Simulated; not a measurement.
# CH9ClSi2: results and run times by method

CH9ClSi2 has 13 atoms, and is taken here as neutral and with spin multiplicity 1. A run at the CCSD(T)/def2-TZVPP level (283 basis functions) took 76 s, on 8 threads of an Arm Neoverse V2. Every run below took under five minutes.

Neighbour distances: Si–Cl 2.06 Å, Si–C 1.87 Å, Si–H 1.48 to 1.49 Å, C–H 1.09 Å. No bond of normal length joins CH6Si and SiH3Cl, which come within 2.86 Å. The geometry need not be a minimum. Single points, run with an electronic-structure code. Each one ran with 8 threads of an Arm Neoverse V2.

| Method | Basis | Energy (hartree) | Correlation energy (hartree) | HOMO–LUMO gap (eV) | Wall time | Notes |
| --- | --- | --- | --- | --- | --- | --- |
| LDA | def2-TZVPP (283 functions) | −1078.51558 | – | – | 0.75 s |  |
| PBE-D4 | def2-TZVPP (283 functions) | −1082.22783 | – | – | 1.2 s |  |
| B97M-V | def2-TZVPP (283 functions) | −1082.52337 | – | – | 4.6 s |  |
| r²SCAN-D4 | def2-TZVPP (283 functions) | −1082.67527 | – | – | 2.2 s |  |
| HF | STO-3G (41 functions) | −1068.47632 | – | – | 0.10 s |  |
| B3LYP-D4 | def2-TZVPP (283 functions) | −1082.87482 | – | – | 1.6 s |  |
| PBE0-D4 | def2-TZVPP (283 functions) | −1082.34013 | – | 8.89 | 1.8 s |  |
| ωB97M-V | def2-TZVPP (283 functions) | −1082.67347 | – | – | 4.9 s |  |
| PBE-QIDH | def2-TZVPP (283 functions) | −1082.07802 | – | – | 2.9 s | 16 frozen orbitals |
| MP2 | def2-QZVPP (537 functions) | −1081.29570 | −0.69456 | – | 12 s | 16 frozen orbitals |
| RPA@PBE | def2-TZVPP (283 functions) | −1081.70194 | −1.19008 | – | 2.7 s | 16 frozen orbitals |
| CCSD(T) | def2-TZVPP (283 functions) | −1081.31273 | −0.74493 | – | 76 s | 16 frozen orbitals |

With matching settings and hardware, PBE-QIDH/def2-TZVPP took about 2.4 times as long as PBE-D4/def2-TZVPP, RPA@PBE/def2-TZVPP about 2.2 times and CCSD(T)/def2-TZVPP about 63 times. No ratio to PBE-D4/def2-TZVPP is drawn for MP2/def2-QZVPP, since the runs differ in settings.

The CCSD(T)/def2-TZVPP run was launched with `dft run in.yaml --threads 8 --pin off --events-out ev --progress --plain --max-ram 19148MiB`.

Each time is the wall time of a single run on a shared host, where other jobs can slow it. The program was a development build of December 2026, and later builds may differ in speed. Unless noted, its times include a search for a lower state from other starts. Results belong to these settings; their convergence is not shown here.
